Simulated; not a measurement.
# Li3F3 at 12 levels of theory: results, times and hardware

Li3F3 has 6 atoms, and is taken here as neutral and with spin multiplicity 1. A run at the CCSD(T)/def2-TZVPP level (150 basis functions) needed 22 s, on 4 threads of an Arm Neoverse V1, building on an earlier run. Every run below took under a minute.

Neighbour distances: Li–F 1.71 Å, Li–Li 2.82 Å. Single points, run with an electronic-structure code. Settings: no search from other starts. Each one ran with 4 threads of an Arm Neoverse V1.

| Method | Basis | Energy (hartree) | Correlation energy (hartree) | HOMO–LUMO gap (eV) | Wall time | Notes |
| --- | --- | --- | --- | --- | --- | --- |
| LDA | def2-TZVP (135 functions) | −320.26913 | – | 6.89 | 0.50 s | started from an earlier run |
| PBE-D4 | def2-TZVP (135 functions) | −322.22922 | – | 6.57 | 0.75 s | started from an earlier run |
| B97M-V | def2-TZVP (135 functions) | −322.54220 | – | 7.22 | 3.2 s | started from an earlier run |
| r²SCAN-D4 | def2-TZVP (135 functions) | −322.44378 | – | 7.63 | 1.4 s | started from an earlier run |
| HF | 6-31G (54 functions) | −320.99737 | – | 15.76 | 0.15 s |  |
| B3LYP-D4 | def2-TZVP (135 functions) | −322.62006 | – | 8.56 | 0.90 s | started from an earlier run |
| PBE0-D4 | def2-TZVP (135 functions) | −322.23693 | – | 9.12 | 0.85 s | started from an earlier run |
| ωB97M-V | def2-TZVP (135 functions) | −322.49098 | – | 12.34 | 2.7 s | started from an earlier run |
| PBE-QIDH | def2-TZVP (135 functions) | −322.21710 | – | – | 1.6 s | 3 frozen orbitals; started from an earlier run |
| MP2 | def2-TZVP (135 functions) | −322.05829 | −0.90990 | – | 0.60 s | 3 frozen orbitals; started from an earlier run |
| RPA@PBE | def2-TZVP (135 functions) | −322.49380 | −1.38902 | – | 1.6 s | 3 frozen orbitals; started from an earlier run |
| CCSD(T) | def2-TZVPP (150 functions) | −322.09541 | −0.94494 | – | 22 s | 3 frozen orbitals; started from an earlier run |

No ratio to PBE-D4/def2-TZVP is drawn for the higher levels, because of different settings or a start from an earlier run.

The CCSD(T)/def2-TZVPP run was launched with `dft run in.yaml --threads 4 --pin off --events-out ev --progress --plain --max-ram 3916MiB`.

Each time is the wall time of a single run on a shared host, where other jobs can slow it. The program was a development build of December 2026, and later builds may differ in speed. Results belong to these settings; their convergence is not shown here.
